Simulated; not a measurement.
# InAlSiNH3: results and run times by method

InAlSiNH3 has 7 atoms, and is taken here as neutral and with spin multiplicity 1. A run at the r²SCAN-D4/def2-SVP level (91 basis functions) finished in 6.9 s, on 1 thread of an AMD EPYC (Zen 3).

Neighbour distances include: In–Si 2.79 Å, In–N 2.27 Å, Si–N 1.72 Å, Al–N 1.77 Å. Single points, computed with an electronic-structure code. Each run used 1 thread of an AMD EPYC (Zen 3).

| Method | Basis | Energy (hartree) | HOMO–LUMO gap (eV) | Wall time | Notes |
| --- | --- | --- | --- | --- | --- |
| r²SCAN-D4 | def2-SVP (91 functions) | −778.40168 | 2.87 | 6.9 s | no search from other starts; core potential |
| HF | STO-3G (53 functions) | −6262.93543 | – | 3.3 s |  |

No ratio is drawn from the two times, since the runs differ in settings.

The r²SCAN-D4/def2-SVP run was launched with `dft run input.yaml --threads 1 --pin off --max-ram 2610MiB --events-out events.jsonl --progress --plain --runs-dir runs`.

Times are wall-clock times, each measured once on a shared host, where other jobs can slow it. The times of the program are those of a development build of December 2026. Unless noted, its times include a search for a lower state from other starts. The results hold for the settings shown, and need not be converged.
